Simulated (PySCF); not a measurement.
# C3EuN3 at 4 levels of theory: results, times and hardware

C3EuN3 has 7 atoms, and is taken here as neutral and with spin multiplicity 1. A run at the B3LYP level (117 basis functions) took 6.2 s in PySCF, on 2 threads of an Intel Xeon Platinum 8559C (Emerald Rapids), building on an earlier run. Every run below took under ten seconds.

Neighbour distances: Eu–N 2.24 Å, Eu–C 3.42 Å, C–N 1.19 Å. Single points with forces, run with PySCF 2.14.0. Settings: Eu lcecp-1-SVP with ECP52, N def2-SVP, C def2-SVP (117 functions); density fitting; 6 f electrons in the core, outside the multiplicity; started from an earlier run. Hardware for each run: 2 threads of an Intel Xeon Platinum 8559C (Emerald Rapids).
- M06-L: 9.4 s; energy −313.65383 hartree, HOMO–LUMO gap 3.92 eV
- TPSS: 9.6 s; energy −313.73913 hartree, HOMO–LUMO gap 3.26 eV
- B3LYP: 6.2 s; energy −313.70100 hartree, HOMO–LUMO gap 4.62 eV
- CAM-B3LYP: 8.3 s; energy −313.52106 hartree, HOMO–LUMO gap 7.53 eV

No ratio to M06-L is drawn for B3LYP or CAM-B3LYP, because of a start from an earlier run.

The B3LYP run was launched with `OMP_NUM_THREADS=2 python run.py`.

Times are wall-clock times, each measured once on a host shared with other jobs, which makes it rough. The results hold for the settings shown, and need not be converged.
